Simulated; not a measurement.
# C2H6O2SSi: results and run times by method

C2H6O2SSi (SMILES OC(=S)OC[SiH3]) has 12 atoms, and is taken here as neutral and with spin multiplicity 1. A run at the CCSD(T)/def2-TZVPP level (292 basis functions) needed 5.5 s, on one NVIDIA H100 GPU and 2 threads of an AMD EPYC 7R13 (Zen 3). Every run below took under ten seconds.

Neighbour distances include: C–S 1.63 Å, Si–C 1.89 Å, C–O 1.32 to 1.44 Å, Si–H 1.48 to 1.49 Å. Single points, computed with an electronic-structure code. Each one ran with one NVIDIA H100 GPU and 2 threads of an AMD EPYC 7R13 (Zen 3).

| Method | Basis | Energy (hartree) | Correlation energy (hartree) | HOMO–LUMO gap (eV) | Dipole (D) | Wall time | Notes |
| --- | --- | --- | --- | --- | --- | --- | --- |
| PBE-D4 | def2-TZVPP (292 functions) | −917.48616 | – | 3.80 | 3.49 | 2.5 s | also forces |
| r²SCAN-D4 | def2-TZVPP (292 functions) | −917.88710 | – | 4.21 | 3.64 | 4.1 s | also forces |
| B3LYP-D4 | def2-TZVPP (292 functions) | −918.11419 | – | 5.48 | 3.54 | 2.5 s | also forces |
| PBE0-D4 | def2-TZVPP (292 functions) | −917.54850 | – | 5.97 | – | 3.2 s |  |
| ωB97X-V | def2-TZVPP (292 functions) | −917.87612 | – | 10.56 | – | 3.4 s |  |
| B2PLYP | def2-TZVPP (292 functions) | −917.64044 | – | – | – | 3.1 s | 14 frozen orbitals |
| MP2 | def2-QZVPP (548 functions) | −916.72619 | −1.17580 | – | – | 4.5 s | 14 frozen orbitals |
| CCSD(T) | def2-TZVPP (292 functions) | −916.70705 | −1.18732 | – | – | 5.5 s | 14 frozen orbitals |

No ratio to PBE-D4/def2-TZVPP is drawn for the higher levels, because of different settings or a GPU on a shared host.

The CCSD(T)/def2-TZVPP run was launched with `dft run in.yaml --threads 2 --pin off --events-out ev --progress --plain --max-ram 22528MiB --backend cuda --devices 0, --max-vram 18GiB`.

Each time is the wall time of a single run on a shared host, where other jobs can slow it. Other jobs may have used the GPU too. The times of the program are those of a development build of December 2026. Unless noted, its times include a search for a lower state from other starts. Results belong to these settings; their convergence is not shown here.
